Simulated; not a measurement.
# What PBE and r²SCAN cost for Na2In2GeSe6

The system is a periodic cell of composition Na2In2GeSe6. A run at the r²SCAN level (22 atoms, 4×4×3 k mesh) finished in 61 s, on 4 threads of an AMD EPYC 9R45 (Zen 5). Every run below took under five minutes.

Cell: 22 atoms, space group Cc, edges of 7.539, 7.539 and 12.760 Å, angles of 105.7°, 105.7° and 65.1°, 28.33 Å³ per atom. Single points with forces, stress, populations and field gradients, run with an electronic-structure code. Settings: a 4×4×3 k mesh; no spin polarisation. Each run used 4 threads of an AMD EPYC 9R45 (Zen 5).
- PBE (plane waves to 420 eV with PAW): 29 s; gap 1.38 eV, pressure 1.5 GPa, largest force 0.006 eV/Å
- r²SCAN (plane waves to 500 eV with PAW; also fields on a grid): 61 s; gap 1.72 eV, pressure 0.0 GPa, largest force 0.341 eV/Å

No cost ratio is given, since the runs differ in settings.

The r²SCAN run was launched with `dft run input.yaml --threads 4 --pin off --max-ram 8192MiB --backend cpu --events-out ev --progress --plain --runs-dir out`.

Times are wall-clock times, each measured once on a shared host, where other jobs can slow it. The program was a development build of December 2026, and later builds may differ in speed. Gaps are read on the k mesh, which can miss the band edges. The results hold for the settings shown, and need not be converged.
